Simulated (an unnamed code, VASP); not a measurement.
# Timings for SnI2: PBE, G₀W₀@PBE and more

The system is a crystal of composition SnI2. A run at the G₀W₀@PBE level (3 atoms, 4×4×4 k mesh) took 21 min in the unnamed code, on 2 threads of an Intel Xeon 6975P-C (Granite Rapids).

Cell: 3 atoms, space group R-3m, edges of 7.528 Å, angles of 34.6°, 40.88 Å³ per atom. Single points, computed with the unnamed code. Settings: no spin polarisation.

| Method | Basis | k mesh | Gap (eV) | Pressure (GPa) | Largest force (eV/Å) | Wall time | Hardware | Notes |
| --- | --- | --- | --- | --- | --- | --- | --- | --- |
| PBE | PAW, 420 eV | 4×4×4 | 1.73 | 1.3 | 0.044 | 0.95 s | 4 threads, Arm Neoverse V1 | also forces and stress |
| r²SCAN | PAW, 500 eV | 6×6×6 | 2.02 | 0.7 | 0.008 | 9.4 s | 2 threads, Arm Neoverse V1 | also forces, stress and bands on a path |
| HSE06 | PAW, 420 eV | 4×4×4 | 2.34 | 0.7 | 0.073 | 70 s | 4 threads, Arm Neoverse V2 | also forces, stress and bands on a path |
| PBE0 | PAW, 420 eV | 4×4×4 | 2.96 | 0.7 | 0.069 | 8.0 min | 2 threads, Intel Xeon at 2.5 GHz (Skylake/Cascade Lake) | also forces, stress and bands on a path |
| G₀W₀@HSE06 | PAW, 420 eV | 4×4×4 | 2.85 | – | – | 16 min | 2 threads, Intel Xeon 6975P-C (Granite Rapids) | 461 empty bands; screening to 140 eV; contour deformation |
| G₀W₀@LDA | PAW, 420 eV | 4×4×4 | 2.51 | – | – | 5.3 min | 2 threads, Intel Xeon 6975P-C (Granite Rapids) | 461 empty bands; screening to 140 eV; contour deformation |
| G₀W₀@PBE | PAW, 420 eV | 4×4×4 | 2.61 | – | – | 21 min | 2 threads, Intel Xeon 6975P-C (Granite Rapids) | 847 empty bands; screening to 210 eV; contour deformation |

No ratio to PBE is drawn for the higher levels, since the runs differ in hardware and settings. The gap is 0.61 eV wider with HSE06 than with PBE. The 2.85 eV of G₀W₀@HSE06 is a quasiparticle gap; its starting point has 2.34 eV.

The cell is the same as above. Single points with forces and stress, run with VASP 6.6.1. Settings: no spin polarisation.

| Method | Basis | k mesh | Gap (eV) | Pressure (GPa) | Largest force (eV/Å) | Hardware |
| --- | --- | --- | --- | --- | --- | --- |
| PBE | PAW (I, Sn_d), 520 eV | 6×6×6 | 1.73 | 1.3 | 0.044 | 1 MPI rank, Intel Xeon 6975P-C (Granite Rapids) |
| r²SCAN | PAW (I, Sn_d), 520 eV | 6×6×6 | 2.02 | 0.7 | 0.003 | 1 MPI rank, Intel Xeon 6975P-C (Granite Rapids) |
| HSE06 | PAW (I, Sn_d), 400 eV | 4×4×4 | 2.33 | 0.7 | 0.075 | 1 MPI rank, Intel Xeon Platinum 8375C (Ice Lake) |

From PBE to r²SCAN the gap goes from 1.73 to 2.02 eV.

Starting cell: 3 atoms, space group R-3m, edges of 7.496 Å, angles of 34.7°, 40.52 Å³ per atom. Relaxations of cell and atoms, run with the unnamed code. Settings: a 6×6×6 k mesh; no spin polarisation. Each one ran with 2 threads of an Intel Xeon at 2.5 GHz (Skylake/Cascade Lake).

| Method | Basis | Relaxed volume (Å³/atom) | Gap (eV) | Wall time |
| --- | --- | --- | --- | --- |
| PBE-D4 | PAW, 420 eV | 40.31 | 1.69 | 28 s |
| r²SCAN+rVV10 | PAW, 500 eV | 40.88 | 1.98 | 2.2 min |

No cost ratio is given, since the runs differ in settings.

The G₀W₀@PBE run was launched with `dft run input.yaml --threads 2 --pin off --max-ram 3686MiB --backend cpu --events-out ev --progress --plain --runs-dir out`.

Times are wall-clock times, each measured once on a host shared with other jobs, which makes it rough. The unnamed code was a development build of December 2026, and later builds may differ in speed. Gaps are read on the k mesh, which can miss the band edges. Results belong to these settings; their convergence is not shown here.
